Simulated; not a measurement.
# BSiOBr: results and run times by method

BSiOBr (SMILES [O]B([Si])Br) has 4 atoms, and is taken here as neutral and with spin multiplicity 3, which need not be its ground state. A run at the r²SCAN-D4/def2-SVP level (78 basis functions) took 3.3 s, on 1 thread of an Intel Xeon Platinum 8375C (Ice Lake). Every run below took under ten seconds.

Neighbour distances: B–Br 1.94 Å, B–Si 2.15 Å, B–O 1.22 Å. Single points, computed with an electronic-structure code. Settings: unrestricted. Hardware for each run: 1 thread of an Intel Xeon Platinum 8375C (Ice Lake).
- r²SCAN-D4 (def2-SVP, 78 functions; no search from other starts): 3.3 s; energy −2963.12090 hartree
- HF (STO-3G, 37 functions): 2.0 s; energy −2928.45605 hartree

No cost ratio is given, since the runs differ in settings.

The r²SCAN-D4/def2-SVP run was launched with `dft run input.yaml --threads 1 --pin off --max-ram 2610MiB --events-out events.jsonl --progress --plain --runs-dir runs`.

Times are wall-clock times, each measured once on a shared host, where other jobs can slow it. The program was a development build of December 2026, and later builds may differ in speed. Unless noted, its times include a search for a lower state from other starts. Results belong to these settings; their convergence is not shown here.
